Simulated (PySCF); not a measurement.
The cost of calculations on C6H9FN

C6H9FN (SMILES CC#CC1(F)CC1[NH3+]) has 17 atoms, and is taken here with a charge of +1 and with spin multiplicity 1. A TDDFT calculation at the PBE0/def2-SVPD level (235 basis functions) needed 39 s in PySCF, on 1 thread of an Arm Neoverse V2.

Neighbour distances include: C–F 1.35 Å, C–N 1.48 Å, C–C 1.20 to 1.52 Å, N–H 1.03 to 1.05 Å. TDDFT calculations with polarisability, computed with PySCF 2.14.0 (with in-house routines). Settings: def2-SVPD (235 functions); density fitting. Each run used 1 thread of an Arm Neoverse V2.

Method  Lowest singlet excitation (eV)  HOMO–LUMO gap (eV)  Wall time  Notes
PBE0    5.63                            7.00                39 s       6 singlets and 2 triplets; also fields on a grid
ωB97X   5.96                            12.15               40 s       3 singlets and 2 triplets; Tamm–Dancoff; continuum solvent, methanol

No ratio is drawn from the two times, since the runs differ in settings.

Each time is the wall time of a single run on a shared host, where other jobs can slow it. The results hold for the settings shown, and need not be converged.
